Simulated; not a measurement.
C5H12OS at 2 levels of theory: results, times and hardware

C5H12OS (SMILES COCCCCS) has 19 atoms, and is taken here as neutral and with spin multiplicity 1. A run at the r²SCAN-D4/def2-SVP level (162 basis functions) took 2.5 s, on 4 threads of an Arm Neoverse V1.

Neighbour distances include: C–S 1.83 Å, C–O 1.40 to 1.41 Å, C–C 1.52 to 1.53 Å, S–H 1.33 Å. Single points, computed with an electronic-structure code. Each one ran with 4 threads of an Arm Neoverse V1.

Method     Basis                     Energy (hartree)  Wall time  Notes
r²SCAN-D4  def2-SVP (162 functions)  −670.64058        2.5 s      no search from other starts
HF         STO-3G (51 functions)     −661.04113        0.24 s

No ratio is drawn from the two times, since the runs differ in settings.

The r²SCAN-D4/def2-SVP run was launched with:
    dft run input.yaml --threads 4 --pin off --max-ram 7830MiB --events-out events.jsonl --progress --plain --runs-dir runs

Times are wall-clock times, each measured once on a host shared with other jobs, which makes it rough. The times of the program are those of a development build of December 2026. Unless noted, its times include a search for a lower state from other starts. Results belong to these settings; their convergence is not shown here.
